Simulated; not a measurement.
What HF and PBE0 cost for AlSiH3Cl2F

AlSiH3Cl2F has 8 atoms, and is taken here as neutral and with spin multiplicity 2. A geometry optimisation at the PBE0/6-31G* level (97 basis functions) needed 19 s, on 4 threads of an Arm Neoverse V2.

Neighbour distances at the start: Al–Cl 2.07 Å, Al–F 1.67 Å, Si–H 1.49 Å. No bond of normal length joins AlCl2F and SiH3, which come within 2.80 Å. Geometry optimisation, computed with an electronic-structure code. Settings: 6-31G* (97 functions); unrestricted. PBE0 took 19 s on 4 threads of an Arm Neoverse V2. Result: energy −1553.40485 hartree, dipole 0.21 D.

Neighbour distances at the start: Al–Cl 2.07 Å, Al–F 1.67 Å, Si–H 1.49 Å. No bond of normal length joins AlCl2F and SiH3, which come within 2.81 Å. Geometry optimisation, run with an electronic-structure code. Settings: def2-SVP (101 functions); unrestricted. HF took 13 s on 2 threads of an Intel Xeon 6975P-C (Granite Rapids). Result: energy −1550.67084 hartree, dipole 0.75 D.

The PBE0/6-31G* run was launched with:
    dft run input.yaml --threads 4 --pin off --max-ram 5120MiB --backend cpu --events-out ev --progress --plain --runs-dir out

Times are wall-clock times, each measured once on a shared host, where other jobs can slow it. The times of the program are those of a development build of December 2026. Unless noted, its times include a search for a lower state from other starts. Results belong to these settings; their convergence is not shown here.
